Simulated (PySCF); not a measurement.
# C3H3NdS6: results and run times by method

C3H3NdS6 has 13 atoms, and is taken here as neutral and with spin multiplicity 1. A run at the B3LYP level (198 basis functions) needed 16 s in PySCF, on 4 threads of an Intel Xeon 6975P-C (Granite Rapids), building on an earlier run. Every run below took under a minute.

Neighbour distances: Nd–S 2.87 Å, Nd–C 3.14 Å, C–S 1.70 Å, C–H 1.10 Å. Single points with forces, computed with PySCF 2.14.0. Settings: Nd lcecp-1-SVP with ECP49, S def2-SVP, C def2-SVP, H def2-SVP (198 functions); density fitting; 3 f electrons in the core, outside the multiplicity; started from an earlier run. Hardware for each run: 4 threads of an Intel Xeon 6975P-C (Granite Rapids).

| Method | Energy (hartree) | HOMO–LUMO gap (eV) | Wall time |
| --- | --- | --- | --- |
| PBE | −2537.42635 | 2.65 | 14 s |
| B3LYP | −2538.66805 | 4.18 | 16 s |
| PBE0 | −2537.59166 | 4.55 | 15 s |
| TPSSh | −2538.68898 | 3.62 | 24 s |

No ratio to PBE is drawn for B3LYP, PBE0 or TPSSh, because of a start from an earlier run.

The B3LYP run was launched with `OMP_NUM_THREADS=4 python run.py`.

Times are wall-clock times, each measured once on a shared host, where other jobs can slow it. The results hold for the settings shown, and need not be converged.
